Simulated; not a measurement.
# The cost of calculations on BSi2H2OCl

BSi2H2OCl has 7 atoms, and is taken here as neutral and with spin multiplicity 1. A run at the r²SCAN-D4/def2-SVP level (92 basis functions) took 2.8 s, on 1 thread of an Arm Neoverse V1. Every run below took under ten seconds.

Neighbour distances include: Si–Cl 2.28 Å, Si–O 1.53 Å, B–Si 2.02 Å, B–O 1.49 Å. Single points, computed with an electronic-structure code. Hardware for each run: 1 thread of an Arm Neoverse V1.

| Method | Basis | Energy (hartree) | Wall time | Notes |
| --- | --- | --- | --- | --- |
| r²SCAN-D4 | def2-SVP (92 functions) | −1139.92992 | 2.8 s | no search from other starts |
| HF | STO-3G (39 functions) | −1125.21075 | 0.26 s |  |

No cost ratio is given, since the runs differ in settings.

The r²SCAN-D4/def2-SVP run was launched with `dft run input.yaml --threads 1 --pin off --max-ram 2610MiB --events-out events.jsonl --progress --plain --runs-dir runs`.

Each time is the wall time of a single run on a host shared with other jobs, which makes it rough. The program was a development build of December 2026, and later builds may differ in speed. Unless noted, its times include a search for a lower state from other starts. The results hold for the settings shown, and need not be converged.
